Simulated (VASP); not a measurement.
# Timings for Sr: PBEsol and r²SCAN

The system is a crystal of composition Sr. A run at the r²SCAN level (3 atoms, 6×6×6 k mesh) finished in 42 min in VASP, with 1 MPI rank on an Intel Xeon Platinum 8559C (Emerald Rapids).

Cell: 3 atoms, space group R-3m, edges of 11.343 Å, angles of 23.2°, 66.38 Å³ per atom. Single points with forces and stress, computed with VASP 6.6.1. Settings: a 6×6×6 k mesh; no spin polarisation.

| Method | Basis | Gap (eV) | Pressure (GPa) | Wall time | Hardware | Notes |
| --- | --- | --- | --- | --- | --- | --- |
| PBEsol | PAW (Sr_sv), 520 eV | none | −2.0 | 32 min | 1 MPI rank, Intel Xeon Platinum 8259CL (Cascade Lake) |  |
| r²SCAN | PAW (Sr_sv), 550 eV | none | −1.4 | 42 min | 1 MPI rank, Intel Xeon Platinum 8559C (Emerald Rapids) | also fields on a grid |

No cost ratio is given, since the runs differ in hardware and settings. The time of r²SCAN includes a first step with PBE, which took 10 min.

Starting cell: 1 atom, space group R-3m, edges of 4.269 Å, angles of 61°, 56.20 Å³ per atom. Relaxation of cell and atoms, computed with VASP 6.6.1. Settings: plane waves to 550 eV with PAW (Sr_sv); a 15×15×15 k mesh; no spin polarisation. r²SCAN took 45 min with 1 MPI rank on an Intel Xeon. Result: relaxed volume 56.80 Å³/atom, no gap.

The time of r²SCAN includes a first relaxation with PBE, which took 9.3 min.

Each step of the r²SCAN (single point) run was launched with `mpirun -np 1 vasp_std > vasp.out`.

Times are wall-clock times, each measured once on a shared host, where other jobs can slow it. Results belong to these settings; their convergence is not shown here.
